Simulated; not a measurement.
# Nb3Ga2 at 2 levels of theory: results, times and hardware

The system is a crystal of composition Nb3Ga2. A relaxation of cell and atoms at the r²SCAN level (10 atoms, 5×5×9 k mesh) took 2.0 min, on 4 threads of an Intel Xeon Platinum 8488C (Sapphire Rapids). Every run below took under five minutes.

Starting cell: 10 atoms, space group P4/mbm, edges of 6.922, 6.922 and 3.500 Å, angles of 90°, 16.77 Å³ per atom. Relaxations of cell and atoms, computed with an electronic-structure code. Settings: no spin polarisation.
- PBE (plane waves to 420 eV with PAW; 4×4×6 mesh): 2.0 min on 1 thread of an Arm Neoverse V1; relaxed volume 16.96 Å³/atom, no gap
- r²SCAN (plane waves to 500 eV with PAW (an earlier set); 5×5×9 mesh): 2.0 min on 4 threads of an Intel Xeon Platinum 8488C (Sapphire Rapids); relaxed volume 16.75 Å³/atom, no gap

No ratio is drawn from the two times, since the runs differ in hardware and settings.

The r²SCAN run was launched with `dft run input.yaml --threads 4 --pin off --max-ram 10240MiB --backend cpu --events-out ev --progress --plain --runs-dir out`.

Each time is the wall time of a single run on a shared host, where other jobs can slow it. The times of the program are those of a development build of December 2026. Results belong to these settings; their convergence is not shown here.
